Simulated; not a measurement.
# How long does r²SCAN take for BSiOClF?

BSiOClF (SMILES O=[Si]=[B-](F)Cl) has 5 atoms, and is taken here with a charge of −1 and with spin multiplicity 1. A run at the r²SCAN-D4/def2-SVPD level (117 basis functions) took 0.92 s, on 2 threads of an Intel Xeon 6975P-C (Granite Rapids). Every run below took under ten seconds.

Neighbour distances: B–Cl 1.93 Å, Si–O 1.54 Å, B–Si 1.87 Å, B–F 1.40 Å. Single points, run with an electronic-structure code. Each one ran with 2 threads of an Intel Xeon 6975P-C (Granite Rapids).

| Method | Basis | Energy (hartree) | HOMO–LUMO gap (eV) | Wall time | Notes |
| --- | --- | --- | --- | --- | --- |
| r²SCAN-D4 | def2-SVPD (117 functions) | −949.20328 | 1.82 | 0.92 s | no search from other starts |
| HF | STO-3G (33 functions) | −936.28490 | – | 0.10 s |  |

No cost ratio is given, since the runs differ in settings. The highest filled level lies above zero in at least one run, where the extra charge is then held only by the finite basis.

The r²SCAN-D4/def2-SVPD run was launched with `dft run input.yaml --threads 2 --pin off --max-ram 4350MiB --events-out events.jsonl --progress --plain --runs-dir runs`.

Times are wall-clock times, each measured once on a shared host, where other jobs can slow it. The times of the program are those of a development build of December 2026. Unless noted, its times include a search for a lower state from other starts. The results hold for the settings shown, and need not be converged.
